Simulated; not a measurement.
# C3H10GeSi2 at 2 levels of theory: results, times and hardware

C3H10GeSi2 (SMILES C#C[SiH2][GeH2][CH2][SiH3]) has 16 atoms, and is taken here as neutral and with spin multiplicity 1. A run at the r²SCAN-D4/def2-SVP level (160 basis functions) needed 1.6 s, on 4 threads of an Intel Xeon Platinum 8488C (Sapphire Rapids).

Neighbour distances include: Ge–Si 2.34 Å, Ge–C 1.98 Å, Si–C 1.85 to 1.90 Å, C–C 1.20 Å. Single points, run with an electronic-structure code. Hardware for each run: 4 threads of an Intel Xeon Platinum 8488C (Sapphire Rapids).

| Method | Basis | Energy (hartree) | Wall time | Notes |
| --- | --- | --- | --- | --- |
| r²SCAN-D4 | def2-SVP (160 functions) | −2775.59119 | 1.6 s | no search from other starts |
| HF | STO-3G (61 functions) | −2740.98209 | 0.32 s |  |

No ratio is drawn from the two times, since the runs differ in settings.

The r²SCAN-D4/def2-SVP run was launched with `dft run input.yaml --threads 4 --pin off --max-ram 7830MiB --events-out events.jsonl --progress --plain --runs-dir runs`.

Each time is the wall time of a single run on a host shared with other jobs, which makes it rough. The times of the program are those of a development build of December 2026. Unless noted, its times include a search for a lower state from other starts. The results hold for the settings shown, and need not be converged.
